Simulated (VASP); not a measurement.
# Timings for Cs5Cu3: PBE and r²SCAN

The system is a crystal of composition Cs5Cu3. A run at the r²SCAN-D3(BJ) level (8 atoms, 6×6×6 k mesh) needed 52 min in VASP, with 1 MPI rank on an AMD EPYC (Zen 5).

Cell: 8 atoms, space group Pm-3m, edges of 8.122 Å, angles of 90°, 66.98 Å³ per atom. Single points, run with VASP 6.6.1. Settings: a 6×6×6 k mesh; no spin polarisation.

| Method | Basis | Gap (eV) | Pressure (GPa) | Wall time | Hardware | Notes |
| --- | --- | --- | --- | --- | --- | --- |
| PBE | PAW (Cs_sv, Cu), 520 eV | none | 0.0 | 11 min | 1 MPI rank, Intel Xeon |  |
| r²SCAN-D3(BJ) | PAW (Cs_sv, Cu), 660 eV | none | −0.4 | 52 min | 1 MPI rank, AMD EPYC (Zen 5) | also fields on a grid |

No cost ratio is given, since the runs differ in hardware and settings. The time of r²SCAN-D3(BJ) includes a first step with PBE, which took 10 min.

Each step of the r²SCAN-D3(BJ) run was launched with `mpirun -np 1 vasp_std > vasp.out`.

Times are wall-clock times, each measured once on a shared host, where other jobs can slow it. Results belong to these settings; their convergence is not shown here.
